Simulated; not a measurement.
# How long does r²SCAN take for GeSi2H2F?

GeSi2H2F (SMILES F[SiH]1[Si]=[GeH]1) has 6 atoms, and is taken here as neutral and with spin multiplicity 2. A run at the r²SCAN-D4/def2-SVP level (92 basis functions) finished in 5.7 s, on 2 threads of an Intel Xeon Platinum 8375C (Ice Lake). Every run below took under ten seconds.

Neighbour distances include: Ge–Si 2.34 to 2.49 Å, Si–Si 2.60 Å, Si–F 1.65 Å, Ge–H 1.66 Å. Single points, run with an electronic-structure code. Settings: unrestricted. Each one ran with 2 threads of an Intel Xeon Platinum 8375C (Ice Lake).

| Method | Basis | Energy (hartree) | Wall time | Notes |
| --- | --- | --- | --- | --- |
| r²SCAN-D4 | def2-SVP (92 functions) | −2756.36333 | 5.7 s | no search from other starts |
| HF | STO-3G (43 functions) | −2722.01107 | 3.6 s |  |

No ratio is drawn from the two times, since the runs differ in settings.

The r²SCAN-D4/def2-SVP run was launched with `dft run input.yaml --threads 2 --pin off --max-ram 4350MiB --events-out events.jsonl --progress --plain --runs-dir runs`.

Times are wall-clock times, each measured once on a shared host, where other jobs can slow it. The times of the program are those of a development build of December 2026. Unless noted, its times include a search for a lower state from other starts. Results belong to these settings; their convergence is not shown here.
